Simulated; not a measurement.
# What r²SCAN and CCSD(T) cost for C5H9Cl

C5H9Cl (SMILES CC1CC(Cl)C1) has 15 atoms, and is taken here as neutral and with spin multiplicity 1. A run at the CCSD(T)/def2-SVP level (133 basis functions) finished in 39 s, on 2 threads of an Arm Neoverse V1. Every run below took under a minute.

Neighbour distances: C–Cl 1.78 Å, C–C 1.51 to 1.55 Å, C–H 1.10 Å. Single points, computed with an electronic-structure code. Each one ran with 2 threads of an Arm Neoverse V1.
- MP2 (def2-TZVPP, 323 functions; 10 frozen orbitals): 16 s; energy −655.18662 hartree, correlation energy −1.04692 hartree
- CCSD(T) (def2-SVP, 133 functions; 10 frozen orbitals): 39 s; energy −654.70698 hartree, correlation energy −0.93681 hartree

No cost ratio is given, since the runs differ in settings.

Another geometry was used too. Neighbour distances: C–Cl 1.78 Å, C–C 1.52 to 1.54 Å, C–H 1.09 Å. Single point, computed with an electronic-structure code. Settings: def2-SVP (133 functions); no search from other starts. r²SCAN-D4 took 3.9 s on 2 threads of an Arm Neoverse V1. Result: energy −655.68791 hartree, HOMO–LUMO gap 7.19 eV.

The CCSD(T)/def2-SVP run was launched with `dft run input.yaml --threads 2 --pin off --max-ram 5220MiB --events-out events.jsonl --progress --plain --runs-dir runs`.

Times are wall-clock times, each measured once on a host shared with other jobs, which makes it rough. The times of the program are those of a development build of December 2026. Unless noted, its times include a search for a lower state from other starts. The results hold for the settings shown, and need not be converged.
